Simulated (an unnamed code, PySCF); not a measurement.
How long does CCSD(T) take for C4H10BN?

C4H10BN (SMILES BN(C)CC=C) has 16 atoms, and is taken here as neutral and with spin multiplicity 1. A run at the CCSD(T)/def2-TZVPP level (326 basis functions) finished in 27 min in the unnamed code, on 4 threads of an Arm Neoverse V1.

Neighbour distances include: C–N 1.45 Å, B–N 1.39 Å, C–C 1.32 to 1.50 Å, C–H 1.08 to 1.10 Å. Single points, run with the unnamed code. Each run used 4 threads of an Arm Neoverse V1.

Method     Basis                       Energy (hartree)  Correlation energy (hartree)  HOMO–LUMO gap (eV)  Dipole (D)  Wall time  Notes
BLYP-D4    def2-TZVPP (326 functions)  −238.03337        –                             5.37                –           3.7 s
revPBE-D4  def2-TZVPP (326 functions)  −238.09089        –                             5.42                –           3.7 s
B97M-V     def2-TZVPP (326 functions)  −238.13355        –                             5.90                –           15 s
r²SCAN-D4  def2-TZVPP (326 functions)  −237.97952        –                             5.85                1.97        8.5 s      also forces
HSE06-D4   def2-TZVPP (326 functions)  −237.82312        –                             6.77                –           5.5 s
LC-ωPBE    def2-TZVPP (326 functions)  −237.96748        –                             12.46               –           4.5 s
PBE0-D4    def2-TZVPP (326 functions)  −237.83869        –                             7.55                –           4.7 s
B2PLYP     def2-TZVPP (326 functions)  −237.90724        –                             –                   –           11 s       6 frozen orbitals
MP2        def2-QZVPP (642 functions)  −237.57623        −1.05296                      –                   –           64 s       6 frozen orbitals
RPA@PBE    def2-TZVPP (326 functions)  −238.11522        −1.66160                      –                   –           11 s       6 frozen orbitals
CCSD(T)    def2-TZVPP (326 functions)  −237.60285        −1.09077                      –                   –           27 min     6 frozen orbitals

With matching settings and hardware, B2PLYP/def2-TZVPP took about 3.0 times as long as BLYP-D4/def2-TZVPP, RPA@PBE/def2-TZVPP about 2.9 times and CCSD(T)/def2-TZVPP about 450 times. No ratio to BLYP-D4/def2-TZVPP is drawn for r²SCAN-D4/def2-TZVPP or MP2/def2-QZVPP, since the runs differ in settings.

Another geometry was used too. Neighbour distances include: C–N 1.45 Å, B–N 1.38 Å, C–C 1.32 to 1.50 Å, C–H 1.08 to 1.10 Å. NMR calculations with field gradients, run with PySCF 2.14.0 (with in-house routines). Settings: density fitting. Each run used 1 thread of an Arm Neoverse V1.

Method  Basis                      Mean C shielding (ppm)  Mean H shielding (ppm)  HOMO–LUMO gap (eV)  Notes
KT2     6-31++G** (168 functions)  113.0                   27.34                   5.16
PBE0    pcSseg-1 (152 functions)   92.0                    27.27                   7.47                also fields on a grid

The CCSD(T)/def2-TZVPP run was launched with:
    dft run in.yaml --threads 4 --pin off --events-out ev --progress --plain --max-ram 11315MiB

Times are wall-clock times, each measured once on a host shared with other jobs, which makes it rough. The unnamed code was a development build of December 2026, and later builds may differ in speed. Unless noted, its times include a search for a lower state from other starts. Results belong to these settings; their convergence is not shown here.
